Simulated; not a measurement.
# How long does CCSD(T) take for C3H8BNO?

C3H8BNO (SMILES BC(O)C(=C)N) has 14 atoms, and is taken here as neutral and with spin multiplicity 1. A run at the CCSD(T)/def2-TZVPP level (298 basis functions) finished in 14 min, on 4 threads of an Arm Neoverse V2.

Neighbour distances include: C–O 1.42 Å, C–N 1.39 Å, C–C 1.33 to 1.51 Å, B–C 1.57 Å. Single points, computed with an electronic-structure code. Each one ran with 4 threads of an Arm Neoverse V2.

| Method | Basis | Energy (hartree) | Correlation energy (hartree) | HOMO–LUMO gap (eV) | Dipole (D) | Wall time | Notes |
| --- | --- | --- | --- | --- | --- | --- | --- |
| PBE-D4 | def2-TZVPP (298 functions) | −273.67409 | – | 2.78 | 1.90 | 3.0 s | also forces |
| r²SCAN-D4 | def2-TZVPP (298 functions) | −273.85903 | – | 3.35 | 1.85 | 4.9 s | also forces |
| PBE0-D4 | def2-TZVPP (298 functions) | −273.69815 | – | 4.94 | – | 2.8 s |  |
| ωB97M-V | def2-TZVPP (298 functions) | −273.89918 | – | 9.10 | 1.83 | 12 s | also forces |
| ωB97X-V | def2-TZVPP (298 functions) | −273.93429 | – | 9.45 | – | 8.0 s |  |
| B2PLYP | def2-TZVPP (298 functions) | −273.78671 | – | – | – | 6.0 s | 6 frozen orbitals |
| MP2 | def2-QZVPP (582 functions) | −273.44772 | −1.11846 | – | – | 33 s | 6 frozen orbitals |
| CCSD(T) | def2-TZVPP (298 functions) | −273.45098 | −1.13426 | – | – | 14 min | 6 frozen orbitals |

At the same numerical settings on the same kind of machine, r²SCAN-D4/def2-TZVPP took about 1.6 times as long as PBE-D4/def2-TZVPP, and ωB97M-V/def2-TZVPP about 3.9 times. No ratio to PBE-D4/def2-TZVPP is drawn for the other higher levels, since the runs differ in settings.

The CCSD(T)/def2-TZVPP run was launched with `dft run in.yaml --threads 4 --pin off --events-out ev --progress --plain --max-ram 10444MiB`.

Times are wall-clock times, each measured once on a shared host, where other jobs can slow it. The times of the program are those of a development build of December 2026. Unless noted, its times include a search for a lower state from other starts. The results hold for the settings shown, and need not be converged.
